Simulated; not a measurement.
C2H9FSi3: results and run times by method

C2H9FSi3 (SMILES C=C[Si](F)([SiH3])[SiH3]) has 15 atoms, and is taken here as neutral and with spin multiplicity 1. A run at the CCSD(T)/def2-SVP level (141 basis functions) needed 47 s, on 2 threads of an Intel Xeon at 2.5 GHz (Skylake/Cascade Lake). Every run below took under a minute.

Neighbour distances include: Si–Si 2.36 Å, Si–F 1.66 Å, Si–C 1.87 Å, C–C 1.35 Å. Single points, computed with an electronic-structure code. Each run used 2 threads of an Intel Xeon at 2.5 GHz (Skylake/Cascade Lake).

Method   Basis                       Energy (hartree)  Correlation energy (hartree)  Wall time  Notes
MP2      def2-TZVPP (345 functions)  −1048.29839       −0.94492                      41 s       18 frozen orbitals
CCSD(T)  def2-SVP (141 functions)    −1047.67998       −0.85329                      47 s       18 frozen orbitals

No cost ratio is given, since the runs differ in settings.

Another geometry was used too. Neighbour distances include: Si–Si 2.32 Å, Si–F 1.64 Å, Si–C 1.89 Å, C–C 1.32 Å. Single point, computed with an electronic-structure code. Settings: def2-SVP (141 functions); no search from other starts. r²SCAN-D4 took 8.7 s on 2 threads of an Intel Xeon at 2.5 GHz (Skylake/Cascade Lake). Result: energy −1049.38314 hartree, HOMO–LUMO gap 5.24 eV.

The CCSD(T)/def2-SVP run was launched with:
    dft run input.yaml --threads 2 --pin off --max-ram 5220MiB --events-out events.jsonl --progress --plain --runs-dir runs

Times are wall-clock times, each measured once on a shared host, where other jobs can slow it. The program was a development build of December 2026, and later builds may differ in speed. Unless noted, its times include a search for a lower state from other starts. The results hold for the settings shown, and need not be converged.
